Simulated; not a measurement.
# What PBE and PBE0 cost for C7H12CuNO

C7H12CuNO has 22 atoms, and is taken here with a charge of −1 and with spin multiplicity 2. A run at the PBE0-D4/def2-TZVP level (396 basis functions) finished in 1.9 min, on 4 threads of an Arm Neoverse V1.

Neighbour distances include: Cu–O 1.92 Å, Cu–N 1.91 Å, Cu–C 1.98 to 1.99 Å, C–O 1.28 Å. Single points, computed with an electronic-structure code. Settings: def2-TZVP (396 functions); unrestricted; no search from other starts. Hardware for each run: 4 threads of an Arm Neoverse V1.

| Method | Energy (hartree) | Wall time | Notes |
| --- | --- | --- | --- |
| PBE-D4 | −2043.91297 | 24 s | started from an earlier run |
| LC-ωPBE | −2044.15419 | 36 s | started from an earlier run |
| PBE0-D4 | −2043.92109 | 1.9 min |  |

No ratio to PBE-D4 is drawn for LC-ωPBE or PBE0-D4, because of different settings or a start from an earlier run. The highest filled level lies above zero in at least one run, where the extra charge is then held only by the finite basis.

The PBE0-D4 run was launched with `dft run in.yaml --threads 4 --pin off --events-out ev --progress --plain --max-ram 6963MiB`.

Times are wall-clock times, each measured once on a host shared with other jobs, which makes it rough. The program was a development build of December 2026, and later builds may differ in speed. Results belong to these settings; their convergence is not shown here.
